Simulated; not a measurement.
# How long does CCSD(T) take for C3H5BrGeN2?

C3H5BrGeN2 (SMILES [GeH3][c]1[nH]cnc1Br) has 12 atoms, and is taken here as neutral and with spin multiplicity 1. A run at the CCSD(T)/def2-SVP level (159 basis functions) finished in 2.8 min, on 2 threads of an Intel Xeon at 2.5 GHz (Skylake/Cascade Lake).

Neighbour distances include: C–Br 1.88 Å, Ge–C 1.93 Å, C–N 1.32 to 1.39 Å, C–C 1.39 Å. Single points, run with an electronic-structure code. Hardware for each run: 2 threads of an Intel Xeon at 2.5 GHz (Skylake/Cascade Lake).
- MP2 (def2-TZVPP, 321 functions; 23 frozen orbitals): 51 s; energy −4874.67124 hartree, correlation energy −1.41498 hartree
- CCSD(T) (def2-SVP, 159 functions; 23 frozen orbitals): 2.8 min; energy −4873.67414 hartree, correlation energy −1.25031 hartree

No ratio is drawn from the two times, since the runs differ in settings.

Another geometry was used too. Neighbour distances include: C–Br 1.87 Å, Ge–C 1.93 Å, C–N 1.31 to 1.37 Å, C–C 1.37 Å. Single point, computed with an electronic-structure code. Settings: def2-SVP (159 functions); no search from other starts. r²SCAN-D4 took 7.5 s on 2 threads of an Intel Xeon at 2.5 GHz (Skylake/Cascade Lake). Result: energy −4877.10027 hartree, HOMO–LUMO gap 5.06 eV.

The CCSD(T)/def2-SVP run was launched with `dft run input.yaml --threads 2 --pin off --max-ram 5220MiB --events-out events.jsonl --progress --plain --runs-dir runs`.

Times are wall-clock times, each measured once on a host shared with other jobs, which makes it rough. The times of the program are those of a development build of December 2026. Unless noted, its times include a search for a lower state from other starts. Results belong to these settings; their convergence is not shown here.
